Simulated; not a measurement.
# Timings for TiSi: LDA and r²SCAN

The system is a crystal of composition TiSi. A run at the r²SCAN-D3(BJ) level (2 atoms, 6×6×6 k mesh) needed 1.7 s, on 1 thread of an Arm Neoverse V1. Every run below took under ten seconds.

Cell: 2 atoms, space group Pm-3m, edges of 3.164 Å, angles of 90°, 15.84 Å³ per atom. Single points with forces and stress, computed with an electronic-structure code. Settings: a 6×6×6 k mesh; no spin polarisation.
- LDA (plane waves to 420 eV with PAW): 0.62 s on 1 thread of an Arm Neoverse V2; no gap, pressure −12.1 GPa
- r²SCAN-D3(BJ) (plane waves to 500 eV with PAW): 1.7 s on 1 thread of an Arm Neoverse V1; no gap, pressure −9.4 GPa

No cost ratio is given, since the runs differ in hardware and settings.

The r²SCAN-D3(BJ) run was launched with `dft run input.yaml --threads 1 --pin off --max-ram 2560MiB --backend cpu --events-out ev --progress --plain --runs-dir out`.

Times are wall-clock times, each measured once on a shared host, where other jobs can slow it. The program was a development build of December 2026, and later builds may differ in speed. Results belong to these settings; their convergence is not shown here.
